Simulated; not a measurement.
What PBE and HSE06 cost for CaTiO3

The system is a crystal of composition CaTiO3. A run at the HSE06 level (10 atoms, 4×4×4 k mesh) finished in 68 s, on one NVIDIA H100 GPU and 2 threads of an AMD EPYC 7R13 (Zen 3). Every run below took under five minutes.

Cell: 10 atoms, space group I4/mcm, edges of 5.431 Å, angles of 120.8°, 120.8° and 88.5°, 11.18 Å³ per atom. Single points with forces, stress and bands on a path, run with an electronic-structure code. Settings: no spin polarisation.

Method  Basis        k mesh  Gap (eV)  Pressure (GPa)  Largest force (eV/Å)  Wall time  Hardware
PBE     PAW, 420 eV  6×6×6   2.37      4.3             0.074                 6.5 s      2 threads, AMD EPYC 7R13 (Zen 3)
r²SCAN  PAW, 500 eV  6×6×6   2.74      0.0             0.000                 9.1 s      2 threads, AMD EPYC 7R13 (Zen 3)
HSE06   PAW, 420 eV  4×4×4   3.85      −1.5            0.096                 68 s       1 × NVIDIA H100 + 2 threads, AMD EPYC 7R13 (Zen 3)
PBE0    PAW, 420 eV  4×4×4   4.60      −1.6            0.096                 96 s       1 × NVIDIA H100 + 2 threads, AMD EPYC 7R13 (Zen 3)

No ratio to PBE is drawn for r²SCAN, HSE06 or PBE0, since the runs differ in hardware or settings.

Starting cell: 10 atoms, space group I4/mcm, edges of 5.471 Å, angles of 120.8°, 120.8° and 88.7°, 11.44 Å³ per atom. Relaxation of cell and atoms, run with an electronic-structure code. Further output: fields on a grid. Settings: plane waves to 500 eV with PAW; a 6×6×6 k mesh; no spin polarisation. r²SCAN took 37 s on 2 threads of an AMD EPYC 7R13 (Zen 3). Result: relaxed volume 11.18 Å³/atom, gap 2.74 eV.

The r²SCAN (relaxation) run was launched with:
    dft run input.yaml --threads 2 --pin off --max-ram 20275MiB --backend cpu --events-out ev --progress --plain --runs-dir out

Each time is the wall time of a single run on a host shared with other jobs, which makes it rough. Other jobs may have used the GPU too. The times of the program are those of a development build of December 2026. Gaps are read on the k mesh, which can miss the band edges. Results belong to these settings; their convergence is not shown here.
